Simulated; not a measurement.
# The cost of calculations on SiN3H6

SiN3H6 (SMILES N[Si](N)=[NH2+]) has 10 atoms, and is taken here with a charge of +1 and with spin multiplicity 3, which need not be its ground state. A run at the PBE0/def2-TZVPD level (208 basis functions) needed 4.3 min, on 1 thread of an Intel Xeon at 2.5 GHz (Skylake/Cascade Lake). Every run below took under five minutes.

Neighbour distances: Si–N 1.66 Å, N–H 1.01 Å. Single point, computed with an electronic-structure code. Settings: def2-TZVPD (208 functions); unrestricted. PBE0 took 4.3 min on 1 thread of an Intel Xeon at 2.5 GHz (Skylake/Cascade Lake). Result: energy −456.75491 hartree.

Another geometry was used too. Neighbour distances: Si–N 1.67 Å, N–H 1.01 Å. Single point, computed with an electronic-structure code. Settings: def2-SVP (90 functions); unrestricted; no search from other starts. r²SCAN-D4 took 14 s on 1 thread of an Intel Xeon at 2.5 GHz (Skylake/Cascade Lake). Result: energy −456.64430 hartree.

The PBE0/def2-TZVPD run was launched with `dft run input.yaml --threads 1 --pin off --max-ram 2610MiB --events-out events.jsonl --progress --plain --runs-dir runs`.

Times are wall-clock times, each measured once on a shared host, where other jobs can slow it. The times of the program are those of a development build of December 2026. Unless noted, its times include a search for a lower state from other starts. The results hold for the settings shown, and need not be converged.
